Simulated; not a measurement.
# AlHO2Cl2: results and run times by method

AlHO2Cl2 has 6 atoms, and is taken here as neutral and with spin multiplicity 1. A run at the CCSD(T)/def2-TZVPP level (202 basis functions) finished in 55 s, on 4 threads of an Arm Neoverse V2. Every run below took under a minute.

Neighbour distances: Al–Cl 2.07 to 2.08 Å, Al–O 1.76 to 1.90 Å, O–O 1.49 Å, O–H 0.97 Å. The geometry need not be a minimum. Single points, computed with an electronic-structure code. Each run used 4 threads of an Arm Neoverse V2.

| Method | Basis | Energy (hartree) | Correlation energy (hartree) | HOMO–LUMO gap (eV) | Wall time | Notes |
| --- | --- | --- | --- | --- | --- | --- |
| BLYP-D4 | def2-TZVPP (202 functions) | −1314.08502 | – | – | 1.4 s |  |
| PBE-D4 | def2-TZVPP (202 functions) | −1313.43146 | – | – | 1.4 s |  |
| B97M-V | def2-TZVPP (202 functions) | −1313.74987 | – | – | 6.0 s |  |
| r²SCAN-D4 | def2-TZVPP (202 functions) | −1313.93821 | – | – | 3.2 s |  |
| B3LYP-D4 | def2-TZVPP (202 functions) | −1314.14747 | – | – | 2.1 s |  |
| PBE0-D4 | def2-TZVPP (202 functions) | −1313.51858 | – | 7.57 | 2.1 s |  |
| ωB97M-V | def2-TZVPP (202 functions) | −1313.99679 | – | – | 6.5 s |  |
| PBE-QIDH | def2-TZVPP (202 functions) | −1313.23918 | – | – | 3.9 s | 17 frozen orbitals |
| MP2 | def2-QZVPP (354 functions) | −1312.47750 | −1.00628 | – | 10 s | 17 frozen orbitals |
| RPA@PBE | def2-TZVPP (202 functions) | −1312.82045 | −1.45130 | – | 3.0 s | 17 frozen orbitals |
| CCSD(T) | def2-TZVPP (202 functions) | −1312.42949 | −0.99783 | – | 55 s | 17 frozen orbitals |

At the same numerical settings on the same kind of machine, PBE-QIDH/def2-TZVPP took about 2.9 times as long as PBE-D4/def2-TZVPP, RPA@PBE/def2-TZVPP about 2.2 times and CCSD(T)/def2-TZVPP about 40 times. No ratio to PBE-D4/def2-TZVPP is drawn for MP2/def2-QZVPP, since the runs differ in settings.

The CCSD(T)/def2-TZVPP run was launched with `dft run in.yaml --threads 4 --pin off --events-out ev --progress --plain --max-ram 9574MiB`.

Times are wall-clock times, each measured once on a shared host, where other jobs can slow it. The program was a development build of December 2026, and later builds may differ in speed. Unless noted, its times include a search for a lower state from other starts. The results hold for the settings shown, and need not be converged.
